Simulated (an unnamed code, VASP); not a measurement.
How long does r²SCAN take for Pt2CdAs2?

The system is a crystal of composition Pt2CdAs2. A relaxation of cell and atoms at the r²SCAN+rVV10 level (10 atoms, 12×12×2 k mesh) finished in 2.0 min in the unnamed code, on 4 threads of an Arm Neoverse V2.

Starting cell: 10 atoms, space group P6_3/mmc, edges of 3.825, 3.825 and 16.051 Å, angles of 90°, 90° and 120°, 20.33 Å³ per atom. Relaxation of cell and atoms, computed with the unnamed code. Settings: plane waves to 500 eV with PAW; a 12×12×2 k mesh; no spin polarisation. r²SCAN+rVV10 took 2.0 min on 4 threads of an Arm Neoverse V2. Result: relaxed volume 20.33 Å³/atom, no gap.

The cell is the same as at the start above. Single point with forces and stress, computed with VASP 6.6.1. Settings: plane waves to 500 eV with PAW (As, Cd, Pt); a 6×6×2 k mesh; no spin polarisation; PBEsol. Result: no gap, pressure 0.4 GPa, largest force 0.025 eV/Å.

The r²SCAN+rVV10 run was launched with:
    dft run input.yaml --threads 4 --pin off --max-ram 4608MiB --backend cpu --events-out ev --progress --plain --runs-dir out

Times are wall-clock times, each measured once on a shared host, where other jobs can slow it. The unnamed code was a development build of December 2026, and later builds may differ in speed. The results hold for the settings shown, and need not be converged.
